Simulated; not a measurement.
# CH2ClSiSn at 2 levels of theory: results, times and hardware

CH2ClSiSn (SMILES [Cl][Sn]1=[Si-][CH2]1) has 6 atoms, and is taken here with a charge of −1 and with spin multiplicity 1. A run at the r²SCAN-D4/def2-SVPD level (119 basis functions) needed 2.5 s, on 2 threads of an Arm Neoverse V2. Every run below took under ten seconds.

Neighbour distances include: Sn–Cl 2.61 Å, Sn–Si 2.58 Å, Sn–C 2.31 Å, Si–C 1.90 Å. Single points, computed with an electronic-structure code. Hardware for each run: 2 threads of an Arm Neoverse V2.

| Method | Basis | Energy (hartree) | Wall time | Notes |
| --- | --- | --- | --- | --- |
| r²SCAN-D4 | def2-SVPD (119 functions) | −1003.09458 | 2.5 s | no search from other starts; core potential |
| HF | STO-3G (52 functions) | −6741.91263 | 0.44 s |  |

No ratio is drawn from the two times, since the runs differ in settings.

The r²SCAN-D4/def2-SVPD run was launched with `dft run input.yaml --threads 2 --pin off --max-ram 4350MiB --events-out events.jsonl --progress --plain --runs-dir runs`.

Each time is the wall time of a single run on a shared host, where other jobs can slow it. The times of the program are those of a development build of December 2026. Unless noted, its times include a search for a lower state from other starts. Results belong to these settings; their convergence is not shown here.
